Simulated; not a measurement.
C3H7NOSi2: results and run times by method

C3H7NOSi2 (SMILES [SiH3]c1ncoc1[SiH3]) has 14 atoms, and is taken here as neutral and with spin multiplicity 1. A run at the CCSD(T)/def2-SVP level (141 basis functions) needed 40 s, on 2 threads of an Arm Neoverse V1. Every run below took under a minute.

Neighbour distances include: Si–C 1.88 Å, C–O 1.36 to 1.39 Å, C–N 1.30 to 1.40 Å, C–C 1.39 Å. Single points, run with an electronic-structure code. Each run used 2 threads of an Arm Neoverse V1.

Method   Basis                       Energy (hartree)  Correlation energy (hartree)  Wall time  Notes
MP2      def2-TZVPP (337 functions)  −826.09224        −1.14997                      19 s       15 frozen orbitals
CCSD(T)  def2-SVP (141 functions)    −825.48138        −1.02752                      40 s       15 frozen orbitals

No ratio is drawn from the two times, since the runs differ in settings.

Another geometry was used too. Neighbour distances include: Si–C 1.87 Å, C–O 1.33 to 1.36 Å, C–N 1.29 to 1.37 Å, C–C 1.37 Å. Single point, computed with an electronic-structure code. Settings: def2-SVP (141 functions); no search from other starts. r²SCAN-D4 took 3.9 s on 2 threads of an Arm Neoverse V1. Result: energy −826.90597 hartree, HOMO–LUMO gap 4.93 eV.

The CCSD(T)/def2-SVP run was launched with:
    dft run input.yaml --threads 2 --pin off --max-ram 5220MiB --events-out events.jsonl --progress --plain --runs-dir runs

Times are wall-clock times, each measured once on a host shared with other jobs, which makes it rough. The program was a development build of December 2026, and later builds may differ in speed. Unless noted, its times include a search for a lower state from other starts. Results belong to these settings; their convergence is not shown here.
